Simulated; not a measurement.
# How long does r²SCAN take for CHBrCuF?

CHBrCuF has 5 atoms, and is taken here as neutral and with spin multiplicity 1. A run at the r²SCAN-D4/def2-SVP level (96 basis functions) needed 2.0 s, on 2 threads of an Arm Neoverse V1. Every run below took under ten seconds.

Neighbour distances: C–Br 1.89 Å, Cu–C 1.91 Å, C–F 1.32 Å, Cu–H 1.50 Å. Single points, run with an electronic-structure code. Each run used 2 threads of an Arm Neoverse V1.
- r²SCAN-D4 (def2-SVP, 96 functions; no search from other starts): 2.0 s; energy −4352.40084 hartree
- HF (STO-3G, 47 functions): 1.9 s; energy −4300.93592 hartree

No ratio is drawn from the two times, since the runs differ in settings.

The r²SCAN-D4/def2-SVP run was launched with `dft run input.yaml --threads 2 --pin off --max-ram 4350MiB --events-out events.jsonl --progress --plain --runs-dir runs`.

Times are wall-clock times, each measured once on a shared host, where other jobs can slow it. The program was a development build of December 2026, and later builds may differ in speed. Unless noted, its times include a search for a lower state from other starts. The results hold for the settings shown, and need not be converged.
